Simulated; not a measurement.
The cost of calculations on KPNH

KPNH has 4 atoms, and is taken here as neutral and with spin multiplicity 1. A run at the r²SCAN-D4/def2-SVP level (61 basis functions) needed 1.1 s, on 2 threads of an Intel Xeon at 2.7 GHz. Every run below took under ten seconds.

Neighbour distances: K–P 3.00 Å, K–N 2.61 Å, P–N 1.46 Å, K–H 1.87 Å. Single points, computed with an electronic-structure code. Each one ran with 2 threads of an Intel Xeon at 2.7 GHz.

Method     Basis                    Energy (hartree)  Wall time  Notes
r²SCAN-D4  def2-SVP (61 functions)  −996.23228        1.1 s      no search from other starts
HF         STO-3G (28 functions)    −984.16491        0.15 s

No cost ratio is given, since the runs differ in settings.

The r²SCAN-D4/def2-SVP run was launched with:
    dft run input.yaml --threads 2 --pin off --max-ram 4350MiB --events-out events.jsonl --progress --plain --runs-dir runs

Times are wall-clock times, each measured once on a shared host, where other jobs can slow it. The program was a development build of December 2026, and later builds may differ in speed. Unless noted, its times include a search for a lower state from other starts. The results hold for the settings shown, and need not be converged.
